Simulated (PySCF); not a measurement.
# How long does PBE0 take for CH6BN3O?

CH6BN3O (SMILES NB(N)NC=O) has 12 atoms, and is taken here as neutral and with spin multiplicity 1. An NMR calculation at the PBE0/pcSseg-1 level (132 basis functions) finished in 33 s in PySCF, on 1 thread of an Intel Xeon Platinum 8259CL (Cascade Lake). Every run below took under a minute.

Neighbour distances include: C–O 1.21 Å, C–N 1.35 Å, B–N 1.39 to 1.47 Å, N–H 1.00 to 1.01 Å. NMR calculations, computed with PySCF 2.14.0 (with in-house routines). Settings: density fitting. Each run used 1 thread of an Intel Xeon Platinum 8259CL (Cascade Lake).

| Method | Basis | Mean C shielding (ppm) | Mean H shielding (ppm) | HOMO–LUMO gap (eV) | Wall time | Notes |
| --- | --- | --- | --- | --- | --- | --- |
| BLYP | pcSseg-0 (66 functions) | 22.1 | 29.72 | 4.83 | 10 s |  |
| PBE0 | pcSseg-1 (132 functions) | 20.4 | 27.87 | 7.48 | 33 s | also field gradients and fields on a grid |

No cost ratio is given, since the runs differ in settings.

Times are wall-clock times, each measured once on a shared host, where other jobs can slow it. The results hold for the settings shown, and need not be converged.
